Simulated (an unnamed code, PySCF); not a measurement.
# How long does CCSD(T) take for C2H7ClGeO?

C2H7ClGeO (SMILES CC[O][GeH2][Cl]) has 12 atoms, and is taken here as neutral and with spin multiplicity 1. A run at the CCSD(T)/def2-SVP level (127 basis functions) finished in 24 s in the unnamed code, on 2 threads of an Intel Xeon at 2.7 GHz.

Neighbour distances include: Ge–Cl 2.10 Å, Ge–O 1.74 Å, C–O 1.42 Å, C–C 1.52 Å. TDDFT calculations with polarisability, computed with PySCF 2.14.0 (with in-house routines). Settings: density fitting. Each one ran with 1 thread of an Arm Neoverse V2.
- BLYP (6-31G*, 106 functions; 1 singlet): lowest singlet excitation 5.79 eV, HOMO–LUMO gap 5.66 eV
- PBE0 (def2-SVPD, 184 functions; 6 singlets and 2 triplets): lowest singlet excitation 6.79 eV, HOMO–LUMO gap 8.01 eV

Another geometry was used too. Neighbour distances include: Ge–Cl 2.16 Å, Ge–O 1.79 Å, C–O 1.43 Å, C–C 1.52 Å. Single points, computed with the unnamed code. Each one ran with 2 threads of an Intel Xeon at 2.7 GHz.
- MP2 (def2-TZVPP, 281 functions; 17 frozen orbitals): 12 s; energy −2690.70593 hartree, correlation energy −1.03228 hartree
- CCSD(T) (def2-SVP, 127 functions; 17 frozen orbitals): 24 s; energy −2689.97423 hartree, correlation energy −0.90567 hartree

No ratio is drawn from the two times, since the runs differ in settings.

Another geometry was used too. Neighbour distances include: Ge–Cl 2.07 Å, Ge–O 1.75 Å, C–O 1.42 Å, C–C 1.52 Å. Single point, run with the unnamed code. Settings: def2-SVP (127 functions); no search from other starts. r²SCAN-D4 took 2.5 s on 2 threads of an Intel Xeon at 2.7 GHz. Result: energy −2692.25198 hartree.

The CCSD(T)/def2-SVP run was launched with `dft run input.yaml --threads 2 --pin off --max-ram 4350MiB --events-out events.jsonl --progress --plain --runs-dir runs`.

Each time is the wall time of a single run on a host shared with other jobs, which makes it rough. The unnamed code was a development build of December 2026, and later builds may differ in speed. Unless noted, its times include a search for a lower state from other starts. Results belong to these settings; their convergence is not shown here.
